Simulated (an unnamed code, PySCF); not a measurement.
# C3H11NOSi2 at 4 levels of theory: results, times and hardware

C3H11NOSi2 (SMILES C=CCN[SiH2]O[SiH3]) has 18 atoms, and is taken here as neutral and with spin multiplicity 1. A run at the CCSD(T)/def2-SVP level (161 basis functions) took 47 s in the unnamed code, on 4 threads of an Arm Neoverse V1.

Neighbour distances include: Si–O 1.65 to 1.66 Å, Si–N 1.72 Å, C–N 1.45 Å, C–C 1.33 to 1.51 Å. Single points, computed with the unnamed code. Each run used 4 threads of an Arm Neoverse V1.
- MP2 (def2-TZVPP, 393 functions; 15 frozen orbitals): 13 s; energy −828.59560 hartree, correlation energy −1.18915 hartree
- CCSD(T) (def2-SVP, 161 functions; 15 frozen orbitals): 47 s; energy −827.96857 hartree, correlation energy −1.06658 hartree

No ratio is drawn from the two times, since the runs differ in settings.

Another geometry was used too. Neighbour distances include: Si–O 1.61 to 1.62 Å, Si–N 1.72 Å, C–N 1.45 Å, C–C 1.32 to 1.50 Å. NMR calculation with field gradients, computed with PySCF 2.14.0 (with in-house routines). Settings: pcSseg-1 (188 functions); density fitting; PBE0. Result: mean C shielding 80.9 ppm, mean H shielding 27.17 ppm, HOMO–LUMO gap 7.05 eV.

Another geometry was used too. Neighbour distances include: Si–O 1.62 Å, Si–N 1.71 Å, C–N 1.45 Å, C–C 1.32 to 1.50 Å. Single point, computed with the unnamed code. Settings: def2-SVP (161 functions); no search from other starts. r²SCAN-D4 took 2.6 s on 4 threads of an Arm Neoverse V1. Result: energy −829.39006 hartree.

The CCSD(T)/def2-SVP run was launched with `dft run input.yaml --threads 4 --pin off --max-ram 7830MiB --events-out events.jsonl --progress --plain --runs-dir runs`.

Each time is the wall time of a single run on a host shared with other jobs, which makes it rough. The times of the unnamed code are those of a development build of December 2026. Unless noted, its times include a search for a lower state from other starts. The results hold for the settings shown, and need not be converged.
